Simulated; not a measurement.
# The cost of calculations on In3GaN4

The system is a crystal of composition In3GaN4. A run at the HSE06 level (8 atoms, 4×4×4 k mesh) took 44 s, on one NVIDIA H100 GPU and 2 threads of an AMD EPYC 7R13 (Zen 3).

Cell: 8 atoms, space group P-43m, edges of 4.871 Å, angles of 90°, 14.45 Å³ per atom. Single points with forces, stress and bands on a path, computed with an electronic-structure code. Settings: no spin polarisation.

| Method | Basis | k mesh | Gap (eV) | Pressure (GPa) | Largest force (eV/Å) | Wall time | Hardware | Notes |
| --- | --- | --- | --- | --- | --- | --- | --- | --- |
| PBE | PAW, 420 eV | 6×6×6 | none | 4.4 | 0.030 | 9.4 s | 2 threads, AMD EPYC 7R13 (Zen 3) | also fields on a grid |
| r²SCAN | PAW, 500 eV | 6×6×6 | 0.28 | 0.0 | 0.001 | 8.9 s | 2 threads, AMD EPYC 7R13 (Zen 3) |  |
| HSE06 | PAW, 420 eV | 4×4×4 | 0.95 | −1.1 | 0.149 | 44 s | 1 × NVIDIA H100 + 2 threads, AMD EPYC 7R13 (Zen 3) |  |

No ratio to PBE is drawn for r²SCAN or HSE06, since the runs differ in hardware or settings.

Starting cell: 8 atoms, space group P-43m, edges of 4.922 Å, angles of 90°, 14.90 Å³ per atom. Relaxation of cell and atoms, run with an electronic-structure code. Settings: plane waves to 500 eV with PAW; a 6×6×6 k mesh; no spin polarisation. r²SCAN took 29 s on 2 threads of an AMD EPYC 7R13 (Zen 3). Result: relaxed volume 14.45 Å³/atom, gap 0.28 eV.

The r²SCAN (relaxation) run was launched with `dft run input.yaml --threads 2 --pin off --max-ram 20275MiB --backend cpu --events-out ev --progress --plain --runs-dir out`.

Times are wall-clock times, each measured once on a shared host, where other jobs can slow it. Other jobs may have used the GPU too. The program was a development build of December 2026, and later builds may differ in speed. Gaps are read on the k mesh, which can miss the band edges. The results hold for the settings shown, and need not be converged.
